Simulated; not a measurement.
# Timings for Au3H2: PBE, CCSD(T) and more

Au3H2 has 5 atoms, and is taken here with a charge of +1 and with spin multiplicity 1. A run at the CCSD(T)/def2-TZVP level (132 basis functions) took 80 s, on 2 threads of an Intel Xeon Platinum 8375C (Ice Lake), building on an earlier run. Every run below took under five minutes.

Neighbour distances: Au–Au 2.65 Å, Au–H 1.65 to 1.80 Å. Single points, computed with an electronic-structure code. Settings: def2-TZVP (132 functions); no search from other starts; core potential; started from an earlier run. Hardware for each run: 2 threads of an Intel Xeon Platinum 8375C (Ice Lake).

| Method | Energy (hartree) | Correlation energy (hartree) | HOMO–LUMO gap (eV) | Wall time | Notes |
| --- | --- | --- | --- | --- | --- |
| LDA | −407.57734 | – | 2.82 | 1.7 s |  |
| PBE-D4 | −408.30244 | – | 2.90 | 3.1 s |  |
| r²SCAN-D4 | −408.35145 | – | 3.32 | 4.6 s | also forces |
| B3LYP-D4 | −408.32995 | – | 4.44 | 3.6 s |  |
| LC-ωPBE | −408.22420 | – | 9.73 | 3.3 s |  |
| PBE0-D4 | −408.16261 | – | 4.98 | 3.6 s |  |
| RPA@PBE | −406.90737 | −1.65917 | – | 6.0 s | no frozen orbitals |
| CCSD(T) | −406.55203 | −1.22423 | – | 80 s | no frozen orbitals |

No ratio to PBE-D4 is drawn for the higher levels, because of different settings or a start from an earlier run.

The CCSD(T) run was launched with `dft run in.yaml --threads 2 --pin off --events-out ev --progress --plain --max-ram 4352MiB`.

Times are wall-clock times, each measured once on a shared host, where other jobs can slow it. The program was a development build of December 2026, and later builds may differ in speed. Results belong to these settings; their convergence is not shown here.
